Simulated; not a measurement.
# Timings for C2H8GeSi: PBE, CCSD(T) and more

C2H8GeSi (SMILES C1[CH2][GeH2][SiH2]1) has 12 atoms, and is taken here as neutral and with spin multiplicity 1. A run at the CCSD(T)/def2-TZVPP level (264 basis functions) needed 3.5 min, on 4 threads of an Arm Neoverse V1. Every run below took under five minutes.

Neighbour distances include: Ge–Si 2.37 Å, Ge–C 2.00 Å, Si–C 1.90 Å, C–C 1.55 Å. Single points, computed with an electronic-structure code. Hardware for each run: 4 threads of an Arm Neoverse V1.

| Method | Basis | Energy (hartree) | Correlation energy (hartree) | HOMO–LUMO gap (eV) | Dipole (D) | Wall time | Notes |
| --- | --- | --- | --- | --- | --- | --- | --- |
| PBE-D4 | def2-TZVPP (264 functions) | −2446.96260 | – | 5.50 | 0.76 | 3.1 s | also forces |
| r²SCAN-D4 | def2-TZVPP (264 functions) | −2447.45334 | – | 6.06 | 0.75 | 6.5 s | also forces |
| PBE0-D4 | def2-TZVPP (264 functions) | −2447.06337 | – | 7.37 | – | 3.8 s |  |
| ωB97M-V | def2-TZVPP (264 functions) | −2447.34262 | – | 11.01 | 0.60 | 15 s | also forces |
| ωB97X-V | def2-TZVPP (264 functions) | −2447.28207 | – | 11.52 | – | 11 s |  |
| B2PLYP | def2-TZVPP (264 functions) | −2446.96485 | – | – | – | 7.5 s | 16 frozen orbitals |
| MP2 | def2-QZVPP (513 functions) | −2445.78659 | −1.02803 | – | – | 32 s | 16 frozen orbitals |
| CCSD(T) | def2-TZVPP (264 functions) | −2445.51503 | −0.81059 | – | – | 3.5 min | 16 frozen orbitals |

On like hardware and at like settings, r²SCAN-D4/def2-TZVPP took about 2.1 times as long as PBE-D4/def2-TZVPP, and ωB97M-V/def2-TZVPP about 4.9 times. No ratio to PBE-D4/def2-TZVPP is drawn for the other higher levels, since the runs differ in settings.

The CCSD(T)/def2-TZVPP run was launched with `dft run in.yaml --threads 4 --pin off --events-out ev --progress --plain --max-ram 10444MiB`.

Each time is the wall time of a single run on a host shared with other jobs, which makes it rough. The program was a development build of December 2026, and later builds may differ in speed. Unless noted, its times include a search for a lower state from other starts. Results belong to these settings; their convergence is not shown here.
